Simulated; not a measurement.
# How long does r²SCAN take for InGaH2F?

InGaH2F (SMILES [F][Ga+][InH2]) has 5 atoms, and is taken here with a charge of +1 and with spin multiplicity 1. A run at the r²SCAN-D4/def2-SVP level (82 basis functions) took 6.0 s, on 1 thread of an AMD EPYC (Zen 3).

Neighbour distances: In–Ga 3.12 Å, Ga–F 1.75 Å, In–H 1.75 Å. Single points, computed with an electronic-structure code. Hardware for each run: 1 thread of an AMD EPYC (Zen 3).
- r²SCAN-D4 (def2-SVP, 82 functions; no search from other starts; core potential): 6.0 s; energy −2215.47169 hartree, HOMO–LUMO gap 3.97 eV
- HF (STO-3G, 52 functions): 3.9 s; energy −7682.78297 hartree

No cost ratio is given, since the runs differ in settings.

The r²SCAN-D4/def2-SVP run was launched with `dft run input.yaml --threads 1 --pin off --max-ram 2610MiB --events-out events.jsonl --progress --plain --runs-dir runs`.

Each time is the wall time of a single run on a host shared with other jobs, which makes it rough. The program was a development build of December 2026, and later builds may differ in speed. Unless noted, its times include a search for a lower state from other starts. The results hold for the settings shown, and need not be converged.
